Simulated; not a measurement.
# What PBE and CCSDT(Q) cost for ZrF

ZrF has 2 atoms, and is taken here with a charge of +1 and with spin multiplicity 1. A run at the CCSDT(Q)/def2-TZVPP level (87 basis functions) took 8.0 s, on one NVIDIA H100 GPU and 2 threads of an AMD EPYC 7R13 (Zen 3). Every run below took under a minute.

Neighbour distances: Zr–F 1.86 Å. Single points, run with an electronic-structure code. Settings: core potential.

| Method | Basis | Energy (hartree) | Correlation energy (hartree) | Wall time | Hardware | Notes |
| --- | --- | --- | --- | --- | --- | --- |
| BLYP | def2-SVP (45 functions) | −146.48728 | – | 20 s | 1 thread, Arm Neoverse V1 | unrestricted |
| PBE | def2-SVP (45 functions) | −146.43154 | – | 16 s | 1 thread, Arm Neoverse V1 | unrestricted |
| r²SCAN | def2-SVP (45 functions) | −146.49510 | – | 43 s | 1 thread, Arm Neoverse V1 | unrestricted; also forces |
| HF | def2-SVP (45 functions) | −145.65051 | – | 2.3 s | 1 thread, Arm Neoverse V1 | unrestricted |
| B3LYP | def2-SVP (45 functions) | −146.52907 | – | 11 s | 1 thread, Arm Neoverse V1 | unrestricted |
| PBE0 | def2-SVP (45 functions) | −146.40519 | – | 14 s | 1 thread, Arm Neoverse V1 | unrestricted; also forces |
| r²SCAN0 | def2-SVP (45 functions) | −146.44432 | – | 29 s | 1 thread, Arm Neoverse V1 | unrestricted |
| B2PLYP | def2-SVP (45 functions) | −146.28740 | – | 11 s | 1 thread, Arm Neoverse V1 | 5 frozen orbitals; unrestricted |
| MP2 | def2-SVP (45 functions) | −146.00413 | −0.35362 | 3.5 s | 1 thread, Arm Neoverse V1 | 1 frozen orbital; unrestricted |
| RPA@PBE | def2-SVP (45 functions) | −145.99338 | −0.37754 | 19 s | 1 thread, Arm Neoverse V1 | 5 frozen orbitals; unrestricted |
| CCSD(T) | def2-SVP (45 functions) | −145.95751 | −0.25504 | 3.4 s | 1 thread, Arm Neoverse V1 | 5 frozen orbitals; scalar-relativistic; also forces |
| CCSD(T) | def2-QZVPP (138 functions) | −146.12413 | −0.35549 | 6.0 s | 1 × NVIDIA H100 + 2 threads, AMD EPYC 7R13 (Zen 3) | 5 frozen orbitals |
| CCSDT(Q) | def2-TZVPP (87 functions) | −146.09497 | −0.33299 | 8.0 s | 1 × NVIDIA H100 + 2 threads, AMD EPYC 7R13 (Zen 3) | 5 frozen orbitals |

No ratio to PBE/def2-SVP is drawn for the higher levels, because of different hardware or settings or searches for a lower state. ⟨S²⟩ of the unrestricted determinant reaches 1.00, against 0.00 for a pure spin state.

The CCSDT(Q)/def2-TZVPP run was launched with `dft run in.yaml --threads 2 --pin off --events-out ev --progress --plain --max-ram 23808MiB --backend cuda --devices 0, --max-vram 18GiB`.

Each time is the wall time of a single run on a shared host, where other jobs can slow it. Other jobs may have used the GPU too. The times of the program are those of a development build of December 2026. Unless noted, its times include a search for a lower state from other starts. The results hold for the settings shown, and need not be converged.
